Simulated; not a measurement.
# CH6BClGe at 8 levels of theory: results, times and hardware

CH6BClGe (SMILES C[BH][GeH2][Cl]) has 10 atoms, and is taken here as neutral and with spin multiplicity 1. A run at the CCSD(T)/def2-TZVPP level (236 basis functions) finished in 1.9 min, on 4 threads of an Arm Neoverse V2.

Neighbour distances include: Ge–Cl 2.18 Å, B–Ge 2.06 Å, B–C 1.54 Å, Ge–H 1.54 Å. Single points, run with an electronic-structure code. Hardware for each run: 4 threads of an Arm Neoverse V2.

| Method | Basis | Energy (hartree) | Correlation energy (hartree) | HOMO–LUMO gap (eV) | Dipole (D) | Wall time | Notes |
| --- | --- | --- | --- | --- | --- | --- | --- |
| PBE-D4 | def2-TZVPP (236 functions) | −2603.22189 | – | 3.59 | 2.42 | 2.1 s | also forces |
| r²SCAN-D4 | def2-TZVPP (236 functions) | −2603.74672 | – | 4.19 | 2.53 | 4.0 s | also forces |
| B3LYP-D4 | def2-TZVPP (236 functions) | −2603.91456 | – | 5.38 | 2.53 | 3.9 s | also forces |
| PBE0-D4 | def2-TZVPP (236 functions) | −2603.33293 | – | 5.79 | – | 2.5 s |  |
| ωB97X-V | def2-TZVPP (236 functions) | −2603.55591 | – | 10.31 | – | 7.0 s |  |
| B2PLYP | def2-TZVPP (236 functions) | −2603.26020 | – | – | – | 4.3 s | 16 frozen orbitals |
| MP2 | def2-QZVPP (453 functions) | −2602.06071 | −1.02396 | – | – | 19 s | 16 frozen orbitals |
| CCSD(T) | def2-TZVPP (236 functions) | −2601.78159 | −0.80254 | – | – | 1.9 min | 16 frozen orbitals |

With matching settings and hardware, r²SCAN-D4/def2-TZVPP took about 1.9 times as long as PBE-D4/def2-TZVPP, and B3LYP-D4/def2-TZVPP about 1.8 times. No ratio to PBE-D4/def2-TZVPP is drawn for the other higher levels, since the runs differ in settings.

The CCSD(T)/def2-TZVPP run was launched with `dft run in.yaml --threads 4 --pin off --events-out ev --progress --plain --max-ram 10444MiB`.

Times are wall-clock times, each measured once on a shared host, where other jobs can slow it. The times of the program are those of a development build of December 2026. Unless noted, its times include a search for a lower state from other starts. The results hold for the settings shown, and need not be converged.
